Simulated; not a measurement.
# How long does HSE06 take for ScVO4?

The system is a crystal of composition ScVO4. A run at the HSE06 level (12 atoms, 4×4×4 k mesh) finished in 1.8 min, on one NVIDIA H100 GPU and 2 threads of an AMD EPYC 7R13 (Zen 3).

Cell: 12 atoms, space group I4_1/a, edges of 6.321 Å, angles of 134.9°, 134.9° and 65.7°, 10.41 Å³ per atom. Single points with forces, stress and bands on a path, computed with an electronic-structure code. Settings: no spin polarisation. Hardware for each run: one NVIDIA H100 GPU and 2 threads of an AMD EPYC 7R13 (Zen 3).

| Method | Basis | k mesh | Gap (eV) | Pressure (GPa) | Largest force (eV/Å) | Wall time | Notes |
| --- | --- | --- | --- | --- | --- | --- | --- |
| PBE | PAW, 420 eV | 8×8×8 | 2.45 | 5.3 | 0.275 | 7.6 s |  |
| r²SCAN | PAW, 500 eV | 8×8×8 | 2.77 | 0.0 | 0.001 | 16 s |  |
| HSE06 | PAW, 420 eV | 4×4×4 | 3.98 | −2.6 | 0.506 | 1.8 min | also fields on a grid |
| PBE0 | PAW, 420 eV | 4×4×4 | 4.75 | −2.8 | 0.513 | 2.0 min | also fields on a grid |

No ratio to PBE is drawn for r²SCAN, HSE06 or PBE0, since the runs differ in settings.

Starting cell: 12 atoms, space group I4_1/a, edges of 6.390 Å, angles of 135°, 135° and 65.5°, 10.70 Å³ per atom. Relaxation of cell and atoms, computed with an electronic-structure code. Settings: plane waves to 500 eV with PAW; a 6×6×6 k mesh; no spin polarisation. r²SCAN took 27 s on one NVIDIA H100 GPU and 2 threads of an AMD EPYC 7R13 (Zen 3). Result: relaxed volume 10.41 Å³/atom, gap 2.77 eV.

Times are wall-clock times, each measured once on a shared host, where other jobs can slow it. Other jobs may have used the GPU too. The program was a development build of December 2026, and later builds may differ in speed. Gaps are read on the k mesh, which can miss the band edges. Results belong to these settings; their convergence is not shown here.
